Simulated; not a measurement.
# The cost of calculations on NaI2

NaI2 has 3 atoms, and is taken here with a charge of +1 and with spin multiplicity 3, which need not be its ground state. A run at the PBE0-D4/def2-TZVP level (132 basis functions) needed 7.0 s, on 4 threads of an Arm Neoverse V1. Every run below took under ten seconds.

Neighbour distances: I–I 3.38 Å, Na–I 2.89 Å. Single points, run with an electronic-structure code. Settings: def2-TZVP (132 functions); unrestricted; no search from other starts; core potential. Hardware for each run: 4 threads of an Arm Neoverse V1.

| Method | Energy (hartree) | Wall time | Notes |
| --- | --- | --- | --- |
| PBE-D4 | −757.35704 | 2.2 s | started from an earlier run |
| r²SCAN-D4 | −757.69505 | 4.5 s | started from an earlier run |
| PBE0-D4 | −757.41162 | 7.0 s |  |

No ratio to PBE-D4 is drawn for r²SCAN-D4 or PBE0-D4, because of different settings or a start from an earlier run.

The PBE0-D4 run was launched with `dft run in.yaml --threads 4 --pin off --events-out ev --progress --plain --max-ram 3916MiB`.

Each time is the wall time of a single run on a shared host, where other jobs can slow it. The times of the program are those of a development build of December 2026. The results hold for the settings shown, and need not be converged.
